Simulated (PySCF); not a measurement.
# C4H10Br2Si at 2 levels of theory: results, times and hardware

C4H10Br2Si (SMILES CC[Si](Br)(Br)CC) has 17 atoms, and is taken here as neutral and with spin multiplicity 1. An NMR calculation at the PBE0/pcSseg-1 level (224 basis functions) needed 3.0 min in PySCF, on 1 thread of an Intel Xeon at 2.5 GHz.

Neighbour distances: Si–Br 2.24 Å, Si–C 1.87 Å, C–C 1.52 Å, C–H 1.10 Å. NMR calculations, computed with PySCF 2.14.0 (with in-house routines). Settings: pcSseg-1 (224 functions); density fitting. Each one ran with 1 thread of an Intel Xeon at 2.5 GHz.
- KT2: 2.5 min; mean C shielding 168.1 ppm, mean H shielding 30.03 ppm, HOMO–LUMO gap 6.06 eV
- PBE0 (also field gradients and fields on a grid): 3.0 min; mean C shielding 171.1 ppm, mean H shielding 30.17 ppm, HOMO–LUMO gap 8.32 eV

No cost ratio is given, since the runs differ in settings.

Times are wall-clock times, each measured once on a host shared with other jobs, which makes it rough. Results belong to these settings; their convergence is not shown here.
